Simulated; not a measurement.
# Si52 at 2 levels of theory: results, times and hardware

The system is a supercell of composition Si52 with a charge of −2 per cell. A run at the HSE06 level (52 atoms, 1×1×1 shifted k mesh) finished in 37 s, on one NVIDIA H100 GPU and 4 threads of an AMD EPYC 7R13 (Zen 3), building on an earlier run. Every run below took under a minute.

Cell: 52 atoms, edges of 11.603 Å, angles of 60°, 21.24 Å³ per atom. Single points with forces, run with an electronic-structure code. Settings: spin-polarised; total moment held. Each one ran with one NVIDIA H100 GPU and 4 threads of an AMD EPYC 7R13 (Zen 3).
- r²SCAN (plane waves to 500 eV with PAW (an earlier set); 2×2×2 shifted mesh): 4.1 s; no gap, largest force 0.188 eV/Å, net moment 2.00 μB
- HSE06 (plane waves to 420 eV with PAW (an earlier set); 1×1×1 shifted mesh; started from an earlier run; also populations, field gradients and analysis of states): 37 s; largest force 0.405 eV/Å

No ratio is drawn from the two times, since the runs differ in settings. At one k point in this cell, the results of HSE06 may be off.

Times are wall-clock times, each measured once on a host shared with other jobs, which makes it rough. Other jobs may have used the GPU too. The times of the program are those of a development build of December 2026. With spin, its times can include a search for a lower state. The results hold for the settings shown, and need not be converged.
